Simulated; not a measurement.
# How long does r²SCAN take for Al2NH2SF?

Al2NH2SF (SMILES [F][Al]1[NH][Al]1[SH]) has 7 atoms, and is taken here as neutral and with spin multiplicity 1. A run at the r²SCAN-D4/def2-SVP level (92 basis functions) finished in 3.6 s, on 1 thread of an Arm Neoverse V2. Every run below took under ten seconds.

Neighbour distances include: Al–S 2.21 Å, Al–Al 2.46 Å, Al–F 1.66 Å, Al–N 1.82 to 1.85 Å. Single points, run with an electronic-structure code. Hardware for each run: 1 thread of an Arm Neoverse V2.

| Method | Basis | Energy (hartree) | Wall time | Notes |
| --- | --- | --- | --- | --- |
| r²SCAN-D4 | def2-SVP (92 functions) | −1038.44078 | 3.6 s | no search from other starts |
| HF | STO-3G (39 functions) | −1024.13785 | 0.26 s |  |

No ratio is drawn from the two times, since the runs differ in settings.

The r²SCAN-D4/def2-SVP run was launched with `dft run input.yaml --threads 1 --pin off --max-ram 2610MiB --events-out events.jsonl --progress --plain --runs-dir runs`.

Times are wall-clock times, each measured once on a host shared with other jobs, which makes it rough. The program was a development build of December 2026, and later builds may differ in speed. Unless noted, its times include a search for a lower state from other starts. The results hold for the settings shown, and need not be converged.
